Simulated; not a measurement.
# Timings for C4H14N2Sn: PBE, CCSD(T) and more

C4H14N2Sn has 21 atoms, and is taken here with a charge of +1 and with spin multiplicity 2. A run at the CCSD(T)/def2-TZVPP level (432 basis functions) took 3.9 min, on one NVIDIA H100 GPU and 4 threads of an AMD EPYC 7R13 (Zen 3). Every run below took under five minutes.

Neighbour distances: Sn–N 2.01 to 2.03 Å, C–N 1.44 Å, Sn–H 1.71 to 1.72 Å, C–H 1.09 to 1.10 Å. Single points, run with an electronic-structure code. Settings: unrestricted; core potential. Each run used one NVIDIA H100 GPU and 4 threads of an AMD EPYC 7R13 (Zen 3).

| Method | Basis | Energy (hartree) | Correlation energy (hartree) | Wall time | Notes |
| --- | --- | --- | --- | --- | --- |
| PBE-D4 | def2-TZVPP (432 functions) | −484.09889 | – | 3.2 s |  |
| r²SCAN-D4 | def2-TZVPP (432 functions) | −484.37044 | – | 5.5 s |  |
| B3LYP-D4 | def2-TZVPP (432 functions) | −484.55375 | – | 5.5 s |  |
| PBE0-D4 | def2-TZVPP (432 functions) | −484.13158 | – | 6.5 s |  |
| ωB97M-V | def2-TZVPP (432 functions) | −484.23428 | – | 8.5 s |  |
| B2PLYP | def2-TZVPP (432 functions) | −483.97530 | – | 12 s | 10 frozen orbitals |
| MP2 | def2-QZVPP (844 functions) | −483.39965 | −1.70094 | 13 s | 10 frozen orbitals |
| CCSD(T) | def2-TZVPP (432 functions) | −483.22660 | −1.54331 | 3.9 min | 10 frozen orbitals |

No ratio to PBE-D4/def2-TZVPP is drawn for the higher levels, because of different settings or searches for a lower state.

The CCSD(T)/def2-TZVPP run was launched with `dft run in.yaml --threads 4 --pin off --events-out ev --progress --plain --max-ram 63488MiB --backend cuda --devices 0, --max-vram 37GiB`.

Times are wall-clock times, each measured once on a host shared with other jobs, which makes it rough. Other jobs may have used the GPU too. The program was a development build of December 2026, and later builds may differ in speed. Unless noted, its times include a search for a lower state from other starts. Results belong to these settings; their convergence is not shown here.
